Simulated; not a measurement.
# TlPbF3 at 3 levels of theory: results, times and hardware

The system is a crystal of composition TlPbF3. A run at the r²SCAN level (5 atoms, 6×6×6 k mesh) needed 6.1 s, on 2 threads of an Arm Neoverse V1.

Cell: 5 atoms, space group Pm-3m, edges of 4.778 Å, angles of 90°, 21.82 Å³ per atom. Single points with forces, stress and bands on a path, run with an electronic-structure code. Settings: a 6×6×6 k mesh; no spin polarisation. Hardware for each run: 2 threads of an Arm Neoverse V1.

| Method | Basis | Gap (eV) | Pressure (GPa) | Wall time |
| --- | --- | --- | --- | --- |
| PBE | PAW, 420 eV | 1.61 | 2.1 | 2.3 s |
| r²SCAN | PAW, 500 eV | 1.85 | 0.0 | 6.1 s |

No cost ratio is given, since the runs differ in settings.

Starting cell: 5 atoms, space group Pm-3m, edges of 4.759 Å, angles of 90°, 21.56 Å³ per atom. Relaxation of cell and atoms, computed with an electronic-structure code. Further output: fields on a grid. Settings: plane waves to 500 eV with PAW; a 6×6×6 k mesh; no spin polarisation. r²SCAN+rVV10 took 22 s on 2 threads of an AMD EPYC 7R13 (Zen 3). Result: relaxed volume 21.38 Å³/atom, gap 1.68 eV.

The r²SCAN run was launched with `dft run input.yaml --threads 2 --pin off --max-ram 3686MiB --backend cpu --events-out ev --progress --plain --runs-dir out`.

Times are wall-clock times, each measured once on a shared host, where other jobs can slow it. The times of the program are those of a development build of December 2026. Gaps are read on the k mesh, which can miss the band edges. The results hold for the settings shown, and need not be converged.
